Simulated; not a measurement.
# How long does r²SCAN take for CH3AlO2?

CH3AlO2 has 7 atoms, and is taken here with a charge of −1 and with spin multiplicity 2. A run at the r²SCAN-D4/def2-SVPD level (114 basis functions) took 6.6 s, on 2 threads of an AMD EPYC (Zen 3). Every run below took under ten seconds.

Neighbour distances: Al–O 1.94 Å, Al–C 2.13 Å, C–O 1.21 to 1.26 Å, Al–H 1.60 to 1.61 Å. Single points, computed with an electronic-structure code. Settings: unrestricted. Hardware for each run: 2 threads of an AMD EPYC (Zen 3).
- r²SCAN-D4 (def2-SVPD, 114 functions; no search from other starts): 6.6 s; energy −432.50041 hartree
- HF (STO-3G, 27 functions): 0.68 s; energy −425.68425 hartree

No cost ratio is given, since the runs differ in settings.

The r²SCAN-D4/def2-SVPD run was launched with `dft run input.yaml --threads 2 --pin off --max-ram 4350MiB --events-out events.jsonl --progress --plain --runs-dir runs`.

Each time is the wall time of a single run on a host shared with other jobs, which makes it rough. The times of the program are those of a development build of December 2026. Unless noted, its times include a search for a lower state from other starts. The results hold for the settings shown, and need not be converged.
